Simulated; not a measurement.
# C16H33Cl3Si at 9 levels of theory: results, times and hardware

C16H33Cl3Si (SMILES CCCCCCCCCCCCCCCC[Si](Cl)(Cl)Cl) has 53 atoms, and is taken here as neutral and with spin multiplicity 1. A run at the RPA@PBE/def2-SVP level (461 basis functions) finished in 11 s, on one NVIDIA H100 GPU and 2 threads of an AMD EPYC 7R13 (Zen 3), building on an earlier run.

Neighbour distances: Si–Cl 2.07 Å, Si–C 1.87 Å, C–C 1.53 to 1.54 Å, C–H 1.11 Å. Single points, computed with an electronic-structure code. Settings: no search from other starts. Each run used one NVIDIA H100 GPU and 2 threads of an AMD EPYC 7R13 (Zen 3).

| Method | Basis | Energy (hartree) | Correlation energy (hartree) | HOMO–LUMO gap (eV) | Dipole (D) | Wall time | Notes |
| --- | --- | --- | --- | --- | --- | --- | --- |
| BLYP-D4 | def2-TZVP (842 functions) | −2299.82560 | – | 6.02 | – | 5.5 s | density fitting; started from an earlier run |
| PBE-D4 | def2-TZVP (842 functions) | −2298.57225 | – | 5.97 | 2.42 | 8.5 s | density fitting; started from an earlier run; also forces |
| r²SCAN-D4 | def2-TZVP (842 functions) | −2299.63695 | – | 6.62 | 2.49 | 9.0 s | density fitting; started from an earlier run; also forces |
| HF | def2-TZVP (842 functions) | −2292.98120 | – | 15.18 | – | 4.0 s | density fitting; started from an earlier run |
| B3LYP-D4 | 6-31G (262 functions) | −2299.66848 | – | 7.10 | – | 3.7 s |  |
| LC-ωPBE | def2-TZVP (842 functions) | −2299.28624 | – | 13.40 | – | 6.5 s | density fitting; started from an earlier run |
| PBE0-D4 | def2-TZVP (842 functions) | −2298.82867 | – | 8.31 | – | 8.0 s | density fitting; started from an earlier run |
| MP2 | def2-SVP (461 functions) | −2294.54452 | −2.79349 | – | – | 6.5 s | 36 frozen orbitals; started from an earlier run |
| RPA@PBE | def2-SVP (461 functions) | −2296.23923 | −4.63285 | – | – | 11 s | 36 frozen orbitals; started from an earlier run |

No ratio to PBE-D4/def2-TZVP is drawn for the higher levels, because of different settings or a start from an earlier run.

The RPA@PBE/def2-SVP run was launched with `dft run in.yaml --threads 2 --pin off --events-out ev --progress --plain --max-ram 22528MiB --backend cuda --devices 0, --max-vram 18GiB`.

Each time is the wall time of a single run on a shared host, where other jobs can slow it. Other jobs may have used the GPU too. The program was a development build of December 2026, and later builds may differ in speed. Results belong to these settings; their convergence is not shown here.
